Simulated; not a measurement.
# AlSi2 at 9 levels of theory: results, times and hardware

AlSi2 has 3 atoms, and is taken here with a charge of +1 and with spin multiplicity 5, which need not be its ground state. A run at the CCSD(T)/def2-TZVPP level (126 basis functions) took 3.2 s, on 4 threads of an Arm Neoverse V1, building on an earlier run.

Neighbour distances: Si–Si 2.36 Å, Al–Si 2.62 Å. Single points, run with an electronic-structure code. Settings: unrestricted; no search from other starts. Hardware for each run: 4 threads of an Arm Neoverse V1.

| Method | Basis | Energy (hartree) | Correlation energy (hartree) | Wall time | Notes |
| --- | --- | --- | --- | --- | --- |
| PBE-D4 | def2-TZVP (111 functions) | −820.61983 | – | 1.0 s | started from an earlier run |
| r²SCAN-D4 | def2-TZVP (111 functions) | −820.95168 | – | 3.0 s | started from an earlier run |
| HF | STO-3G (27 functions) | −809.93792 | – | 0.15 s |  |
| BHLYP-D4 | def2-TZVP (111 functions) | −821.03901 | – | 1.4 s | started from an earlier run |
| r²SCAN0-D4 | def2-TZVP (111 functions) | −820.93751 | – | 3.1 s | started from an earlier run |
| ωB97M-V | def2-TZVP (111 functions) | −820.97922 | – | 4.5 s | started from an earlier run |
| MP2 | def2-TZVP (111 functions) | −819.64631 | −0.19578 | 0.75 s | 15 frozen orbitals; started from an earlier run |
| RPA@PBE | def2-TZVP (111 functions) | −819.82007 | −0.40244 | 1.5 s | 15 frozen orbitals; started from an earlier run |
| CCSD(T) | def2-TZVPP (126 functions) | −819.69817 | −0.24755 | 3.2 s | 15 frozen orbitals; started from an earlier run |

No ratio to PBE-D4/def2-TZVP is drawn for the higher levels, because of different settings or a start from an earlier run.

The CCSD(T)/def2-TZVPP run was launched with `dft run in.yaml --threads 4 --pin off --events-out ev --progress --plain --max-ram 3916MiB`.

Times are wall-clock times, each measured once on a host shared with other jobs, which makes it rough. The program was a development build of December 2026, and later builds may differ in speed. Results belong to these settings; their convergence is not shown here.
